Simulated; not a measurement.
# CH2Mg at 12 levels of theory: results, times and hardware

CH2Mg has 4 atoms, and is taken here as neutral and with spin multiplicity 1. A run at the CCSD(T)/def2-QZVPP level (180 basis functions) finished in 19 s, on 1 thread of an Arm Neoverse V1.

Neighbour distances: Mg–C 2.01 Å, Mg–H 1.70 Å, C–H 1.09 Å. Single points, computed with an electronic-structure code.

| Method | Basis | Energy (hartree) | Correlation energy (hartree) | Wall time | Hardware | Notes |
| --- | --- | --- | --- | --- | --- | --- |
| BLYP | def2-QZVPP (180 functions) | −239.23707 | – | 21 s | 1 thread, Arm Neoverse V1 | unrestricted |
| PBE | def2-QZVPP (180 functions) | −239.06047 | – | 18 s | 1 thread, Arm Neoverse V1 | unrestricted |
| B97M-V | def2-QZVPP (180 functions) | −239.20779 | – | 55 s | 1 thread, Arm Neoverse V1 | unrestricted |
| r²SCAN | def2-QZVPP (180 functions) | −239.19940 | – | 32 s | 1 thread, Arm Neoverse V1 | unrestricted |
| HF | def2-QZVPP (180 functions) | −238.53788 | – | 8.5 s | 1 thread, Arm Neoverse V1 | unrestricted |
| B3LYP | def2-QZVPP (180 functions) | −239.27451 | – | 15 s | 1 thread, Arm Neoverse V1 | unrestricted |
| PBE0 | def2-QZVPP (180 functions) | −239.08711 | – | 10 s | 1 thread, Arm Neoverse V1 | unrestricted |
| ωB97M-V | def2-QZVPP (180 functions) | −239.20279 | – | 29 s | 1 thread, Arm Neoverse V1 | unrestricted |
| B2PLYP | def2-QZVPP (180 functions) | −239.09576 | – | 14 s | 1 thread, Arm Neoverse V1 | 6 frozen orbitals; unrestricted |
| RPA@PBE | 6-31G (26 functions) | −238.62765 | −0.16539 | 15 s | 1 thread, Intel Xeon at 2.5 GHz | 6 frozen orbitals; unrestricted |
| CCSD(T) | def2-QZVPP (180 functions) | −238.70570 | −0.22074 | 19 s | 1 thread, Arm Neoverse V1 | 6 frozen orbitals |
| full CI | 6-31G (26 functions) | −238.54175 | – | 1.7 min | 1 thread, Intel Xeon at 2.5 GHz | 6 frozen orbitals |

No ratio to PBE/def2-QZVPP is drawn for the higher levels, because of different hardware or settings or searches for a lower state. ⟨S²⟩ of the unrestricted determinant reaches 1.02, against 0.00 for a pure spin state.

The CCSD(T)/def2-QZVPP run was launched with `dft run in.yaml --threads 1 --pin off --events-out ev --progress --plain --max-ram 2393MiB`.

Each time is the wall time of a single run on a host shared with other jobs, which makes it rough. The times of the program are those of a development build of December 2026. Unless noted, its times include a search for a lower state from other starts. Results belong to these settings; their convergence is not shown here.
